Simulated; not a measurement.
# Timings for FeF2: PBE and r²SCAN

The system is a crystal of composition FeF2. A run at the r²SCAN level (3 atoms, 6×6×6 k mesh) took 4.0 s, on 1 thread of an Intel Xeon 6975P-C (Granite Rapids). Every run below took under ten seconds.

Starting cell: 3 atoms, space group Fm-3m, edges of 3.517 Å, angles of 60°, 10.25 Å³ per atom. Relaxation of cell and atoms, computed with an electronic-structure code. Further output: populations. Settings: plane waves to 420 eV with PAW; an 8×8×8 k mesh; spin-polarised. PBE took 9.2 s on 1 thread of an Intel Xeon 6975P-C (Granite Rapids). Result: relaxed volume 11.17 Å³/atom, no gap, net moment 4.00 μB.

Another cell: 3 atoms, space group Fm-3m, edges of 3.470 Å, angles of 60°, 9.85 Å³ per atom. Single point with forces, stress and populations, computed with an electronic-structure code. Settings: plane waves to 500 eV with PAW; a 6×6×6 k mesh; spin-polarised. r²SCAN took 4.0 s on 1 thread of an Intel Xeon 6975P-C (Granite Rapids). Result: no gap, pressure 13.1 GPa, net moment 4.00 μB.

The r²SCAN run was launched with `dft run input.yaml --threads 1 --pin off --max-ram 2560MiB --backend cpu --events-out ev --progress --plain --runs-dir out`.

Each time is the wall time of a single run on a shared host, where other jobs can slow it. The times of the program are those of a development build of December 2026. With spin, its times can include a search for a lower state. Some runs may not have reached the lowest state. Results belong to these settings; their convergence is not shown here.
